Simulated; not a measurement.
# What PBE and CCSD(T) cost for CH4ClF2NTi

CH4ClF2NTi has 10 atoms, and is taken here with a charge of +1 and with spin multiplicity 2. A run at the CCSD(T)/def2-TZVPP level (286 basis functions) needed 45 s, on one NVIDIA H100 GPU and 2 threads of an AMD EPYC 7R13 (Zen 3). Every run below took under a minute.

Neighbour distances include: Ti–Cl 2.21 Å, Ti–F 1.75 to 1.76 Å, Ti–N 1.84 Å, Ti–C 2.94 Å. Single points, run with an electronic-structure code. Settings: unrestricted. Each one ran with one NVIDIA H100 GPU and 2 threads of an AMD EPYC 7R13 (Zen 3).

| Method | Basis | Energy (hartree) | Correlation energy (hartree) | Wall time | Notes |
| --- | --- | --- | --- | --- | --- |
| PBE-D4 | def2-TZVPP (286 functions) | −1603.97722 | – | 14 s |  |
| r²SCAN-D4 | def2-TZVPP (286 functions) | −1604.48855 | – | 11 s |  |
| B3LYP-D4 | def2-TZVPP (286 functions) | −1604.70882 | – | 9.0 s |  |
| PBE0-D4 | def2-TZVPP (286 functions) | −1604.00632 | – | 9.5 s |  |
| ωB97M-V | def2-TZVPP (286 functions) | −1604.47202 | – | 9.5 s |  |
| B2PLYP | def2-TZVPP (286 functions) | −1604.18268 | – | 18 s | 14 frozen orbitals |
| MP2 | def2-QZVPP (511 functions) | −1603.10819 | −1.58666 | 14 s | 14 frozen orbitals |
| CCSD(T) | def2-TZVPP (286 functions) | −1603.04555 | −1.56652 | 45 s | 14 frozen orbitals |

No ratio to PBE-D4/def2-TZVPP is drawn for the higher levels, because of different settings or searches for a lower state.

The CCSD(T)/def2-TZVPP run was launched with `dft run in.yaml --threads 2 --pin off --events-out ev --progress --plain --max-ram 32768MiB --backend cuda --devices 0, --max-vram 18GiB`.

Each time is the wall time of a single run on a shared host, where other jobs can slow it. Other jobs may have used the GPU too. The program was a development build of December 2026, and later builds may differ in speed. Unless noted, its times include a search for a lower state from other starts. The results hold for the settings shown, and need not be converged.
